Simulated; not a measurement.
# How long does MP2 take for C10H18F4?

C10H18F4 (SMILES CCC(F)CC(F)CC(F)CC(C)F) has 32 atoms, and is taken here as neutral and with spin multiplicity 1. A run at the MP2/def2-SVP level (286 basis functions) needed 14 s, on 4 threads of an Arm Neoverse V2, building on an earlier run. Every run below took under a minute.

Neighbour distances: C–F 1.39 to 1.40 Å, C–C 1.51 to 1.52 Å, C–H 1.10 to 1.11 Å. Single points, computed with an electronic-structure code. Settings: no search from other starts. Each run used 4 threads of an Arm Neoverse V2.
- PBE-D4 (def2-SVP, 286 functions; started from an earlier run): 6.0 s; energy −789.79758 hartree, HOMO–LUMO gap 7.52 eV
- r²SCAN-D4 (def2-TZVP, 542 functions; started from an earlier run; also forces): 30 s; energy −791.20996 hartree, HOMO–LUMO gap 8.16 eV, dipole 2.53 D
- HF (STO-3G, 88 functions): 0.85 s; energy −776.73343 hartree, HOMO–LUMO gap 23.67 eV
- PBE0-D4 (def2-SVP, 286 functions; started from an earlier run): 13 s; energy −789.87101 hartree, HOMO–LUMO gap 10.12 eV
- MP2 (def2-SVP, 286 functions; 14 frozen orbitals; started from an earlier run): 14 s; energy −788.46654 hartree, correlation energy −2.14308 hartree

No ratio to PBE-D4/def2-SVP is drawn for r²SCAN-D4/def2-TZVP, PBE0-D4/def2-SVP or MP2/def2-SVP, because of different settings or a start from an earlier run.

The MP2/def2-SVP run was launched with `dft run in.yaml --threads 4 --pin off --events-out ev --progress --plain --max-ram 6963MiB`.

Times are wall-clock times, each measured once on a shared host, where other jobs can slow it. The program was a development build of December 2026, and later builds may differ in speed. Results belong to these settings; their convergence is not shown here.
